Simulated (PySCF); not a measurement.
How long does mPW1PW91 take for C9H9FO2?

C9H9FO2 (SMILES C=C(C#CC1CC1F)OC(C)=O) has 21 atoms, and is taken here as neutral and with spin multiplicity 1. An NMR calculation at the mPW1PW91/def2-SVP level (213 basis functions) needed 31 s in PySCF, on 1 thread of an AMD EPYC 9R14 (Zen 4).

Neighbour distances: C–F 1.36 Å, C–O 1.20 to 1.39 Å, C–C 1.20 to 1.51 Å, C–H 1.07 to 1.09 Å. NMR calculations, run with PySCF 2.14.0 (with in-house routines). Settings: density fitting. Each one ran with 1 thread of an AMD EPYC 9R14 (Zen 4).

Method    Basis                     Mean C shielding (ppm)  Mean H shielding (ppm)  HOMO–LUMO gap (eV)  Wall time  Notes
KT3       pcSseg-1 (249 functions)  107.5                   28.60                   3.97                30 s       continuum solvent, methanol
mPW1PW91  def2-SVP (213 functions)  118.0                   29.04                   5.97                31 s

No cost ratio is given, since the runs differ in settings.

Times are wall-clock times, each measured once on a shared host, where other jobs can slow it. The results hold for the settings shown, and need not be converged.
